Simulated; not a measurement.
C3H3F3OS: results and run times by method

C3H3F3OS (SMILES FC(F)(F)C1OC1S) has 11 atoms, and is taken here as neutral and with spin multiplicity 1. A run at the CCSD(T)/def2-SVP level (131 basis functions) finished in 67 s, on 2 threads of an Intel Xeon at 2.5 GHz (Skylake/Cascade Lake). Every run below took under five minutes.

Neighbour distances include: C–S 1.80 Å, C–F 1.33 Å, C–O 1.40 Å, C–C 1.47 to 1.51 Å. Single points, run with an electronic-structure code. Hardware for each run: 2 threads of an Intel Xeon at 2.5 GHz (Skylake/Cascade Lake).

Method   Basis                       Energy (hartree)  Correlation energy (hartree)  Wall time  Notes
MP2      def2-TZVPP (301 functions)  −887.86715        −1.62674                      27 s       12 frozen orbitals
CCSD(T)  def2-SVP (131 functions)    −886.83295        −1.33018                      67 s       12 frozen orbitals

No cost ratio is given, since the runs differ in settings.

Another geometry was used too. Neighbour distances include: C–S 1.81 Å, C–F 1.33 to 1.34 Å, C–O 1.38 to 1.39 Å, C–C 1.47 to 1.51 Å. Single point, computed with an electronic-structure code. Settings: def2-SVP (131 functions); no search from other starts. r²SCAN-D4 took 4.2 s on 2 threads of an Intel Xeon at 2.5 GHz (Skylake/Cascade Lake). Result: energy −888.27834 hartree, HOMO–LUMO gap 6.07 eV.

The CCSD(T)/def2-SVP run was launched with:
    dft run input.yaml --threads 2 --pin off --max-ram 5220MiB --events-out events.jsonl --progress --plain --runs-dir runs

Times are wall-clock times, each measured once on a host shared with other jobs, which makes it rough. The program was a development build of December 2026, and later builds may differ in speed. Unless noted, its times include a search for a lower state from other starts. Results belong to these settings; their convergence is not shown here.
